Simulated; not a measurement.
Timings for C4H6BClO2: r²SCAN, CCSD(T) and more

C4H6BClO2 (SMILES C=C(C=O)B(Cl)OC) has 14 atoms, and is taken here as neutral and with spin multiplicity 1. A run at the CCSD(T)/def2-SVP level (146 basis functions) took 36 s, on 4 threads of an Arm Neoverse V2. Every run below took under a minute.

Neighbour distances include: B–Cl 1.79 Å, C–O 1.22 to 1.42 Å, B–O 1.35 Å, C–C 1.36 to 1.50 Å. Single points, run with an electronic-structure code. Each one ran with 4 threads of an Arm Neoverse V2.

Method   Basis                       Energy (hartree)  Correlation energy (hartree)  Wall time  Notes
MP2      def2-TZVPP (343 functions)  −790.47131        −1.38871                      10 s       12 frozen orbitals
CCSD(T)  def2-SVP (146 functions)    −789.75324        −1.20289                      36 s       12 frozen orbitals

No cost ratio is given, since the runs differ in settings.

Another geometry was used too. Neighbour distances include: B–Cl 1.76 Å, C–O 1.20 to 1.41 Å, B–O 1.32 Å, C–C 1.34 to 1.48 Å. Single point, run with an electronic-structure code. Settings: def2-SVP (146 functions); no search from other starts. r²SCAN-D4 took 1.9 s on 4 threads of an Arm Neoverse V2. Result: energy −790.99216 hartree.

The CCSD(T)/def2-SVP run was launched with:
    dft run input.yaml --threads 4 --pin off --max-ram 7830MiB --events-out events.jsonl --progress --plain --runs-dir runs

Each time is the wall time of a single run on a host shared with other jobs, which makes it rough. The program was a development build of December 2026, and later builds may differ in speed. Unless noted, its times include a search for a lower state from other starts. The results hold for the settings shown, and need not be converged.
